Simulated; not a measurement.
# CHBrSi2 at 2 levels of theory: results, times and hardware

CHBrSi2 (SMILES C#[Si][Si]Br) has 5 atoms, and is taken here as neutral and with spin multiplicity 3, which need not be its ground state. A run at the r²SCAN-D4/def2-SVP level (87 basis functions) finished in 6.3 s, on 2 threads of an Intel Xeon at 2.5 GHz (Skylake/Cascade Lake). Every run below took under ten seconds.

Neighbour distances: Si–Br 2.44 Å, Si–Si 2.22 Å, Si–C 1.73 Å, C–H 1.08 Å. Single points, computed with an electronic-structure code. Settings: unrestricted. Each one ran with 2 threads of an Intel Xeon at 2.5 GHz (Skylake/Cascade Lake).
- r²SCAN-D4 (def2-SVP, 87 functions; no search from other starts): 6.3 s; energy −3191.07591 hartree
- HF (STO-3G, 42 functions): 6.9 s; energy −3153.66021 hartree

No ratio is drawn from the two times, since the runs differ in settings. ⟨S²⟩ of the unrestricted determinant reaches 2.66, against 2.00 for a pure spin state.

The r²SCAN-D4/def2-SVP run was launched with `dft run input.yaml --threads 2 --pin off --max-ram 4350MiB --events-out events.jsonl --progress --plain --runs-dir runs`.

Times are wall-clock times, each measured once on a shared host, where other jobs can slow it. The program was a development build of December 2026, and later builds may differ in speed. Unless noted, its times include a search for a lower state from other starts. The results hold for the settings shown, and need not be converged.
